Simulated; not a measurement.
# The cost of calculations on C4H4OS2

C4H4OS2 (SMILES Oc1cscc1S) has 11 atoms, and is taken here as neutral and with spin multiplicity 1. A run at the CCSD(T)/def2-SVP level (126 basis functions) finished in 21 s, on 2 threads of an Intel Xeon at 2.7 GHz. Every run below took under a minute.

Neighbour distances include: C–S 1.72 to 1.78 Å, C–O 1.35 Å, C–C 1.37 to 1.44 Å, S–H 1.36 Å. Single points, computed with an electronic-structure code. Each run used 2 threads of an Intel Xeon at 2.7 GHz.

| Method | Basis | Energy (hartree) | Correlation energy (hartree) | Wall time | Notes |
| --- | --- | --- | --- | --- | --- |
| MP2 | def2-TZVPP (295 functions) | −1025.03079 | −1.22124 | 14 s | 15 frozen orbitals |
| CCSD(T) | def2-SVP (126 functions) | −1024.32083 | −1.05473 | 21 s | 15 frozen orbitals |

No ratio is drawn from the two times, since the runs differ in settings.

Another geometry was used too. Neighbour distances include: C–S 1.71 to 1.78 Å, C–O 1.35 Å, C–C 1.36 to 1.43 Å, S–H 1.34 Å. Single point, computed with an electronic-structure code. Settings: def2-SVP (126 functions); no search from other starts. r²SCAN-D4 took 2.3 s on 2 threads of an Intel Xeon at 2.7 GHz. Result: energy −1025.82787 hartree.

The CCSD(T)/def2-SVP run was launched with `dft run input.yaml --threads 2 --pin off --max-ram 4350MiB --events-out events.jsonl --progress --plain --runs-dir runs`.

Times are wall-clock times, each measured once on a shared host, where other jobs can slow it. The times of the program are those of a development build of December 2026. Unless noted, its times include a search for a lower state from other starts. The results hold for the settings shown, and need not be converged.
